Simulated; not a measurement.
# The cost of calculations on ZrNH3OClF

ZrNH3OClF (SMILES [NH2][Zr]([OH])([F])[Cl]) has 8 atoms, and is taken here as neutral and with spin multiplicity 1. A run at the CCSD(T)/def2-TZVPP level (233 basis functions) needed 4.0 min, on 4 threads of an Arm Neoverse V2.

Neighbour distances include: Zr–Cl 2.37 Å, Zr–F 1.91 Å, Zr–O 1.90 Å, Zr–N 2.01 Å. Single points, run with an electronic-structure code. Settings: core potential. Each one ran with 4 threads of an Arm Neoverse V2.

| Method | Basis | Energy (hartree) | Correlation energy (hartree) | HOMO–LUMO gap (eV) | Dipole (D) | Wall time | Notes |
| --- | --- | --- | --- | --- | --- | --- | --- |
| LDA | def2-TZVPP (233 functions) | −736.06614 | – | 4.66 | – | 1.4 s |  |
| revPBE-D4 | def2-TZVPP (233 functions) | −739.18046 | – | 4.72 | – | 2.4 s |  |
| B97M-V | def2-TZVPP (233 functions) | −739.11110 | – | 5.29 | – | 10 s |  |
| r²SCAN-D4 | def2-TZVPP (233 functions) | −739.17935 | – | 5.21 | 3.22 | 6.0 s | also forces |
| HSE06-D4 | def2-TZVPP (233 functions) | −738.86774 | – | 6.23 | – | 3.5 s |  |
| LC-ωPBE | def2-TZVPP (233 functions) | −739.04545 | – | 11.90 | – | 2.9 s |  |
| PBE0-D4 | def2-TZVPP (233 functions) | −738.88706 | – | 7.01 | – | 2.9 s |  |
| B2PLYP | def2-TZVPP (233 functions) | −738.93395 | – | – | – | 5.5 s | 8 frozen orbitals |
| MP2 | def2-QZVPP (412 functions) | −738.34478 | −1.37776 | – | – | 15 s | 8 frozen orbitals |
| RPA@PBE | def2-TZVPP (233 functions) | −738.75844 | −1.90121 | – | – | 6.0 s | 8 frozen orbitals |
| CCSD(T) | def2-TZVPP (233 functions) | −738.25193 | −1.31307 | – | – | 4.0 min | 8 frozen orbitals |

With matching settings and hardware, B2PLYP/def2-TZVPP took about 4.1 times as long as LDA/def2-TZVPP, RPA@PBE/def2-TZVPP about 4.5 times and CCSD(T)/def2-TZVPP about 180 times. No ratio to LDA/def2-TZVPP is drawn for r²SCAN-D4/def2-TZVPP or MP2/def2-QZVPP, since the runs differ in settings.

The CCSD(T)/def2-TZVPP run was launched with `dft run in.yaml --threads 4 --pin off --events-out ev --progress --plain --max-ram 10444MiB`.

Times are wall-clock times, each measured once on a host shared with other jobs, which makes it rough. The program was a development build of December 2026, and later builds may differ in speed. Unless noted, its times include a search for a lower state from other starts. The results hold for the settings shown, and need not be converged.
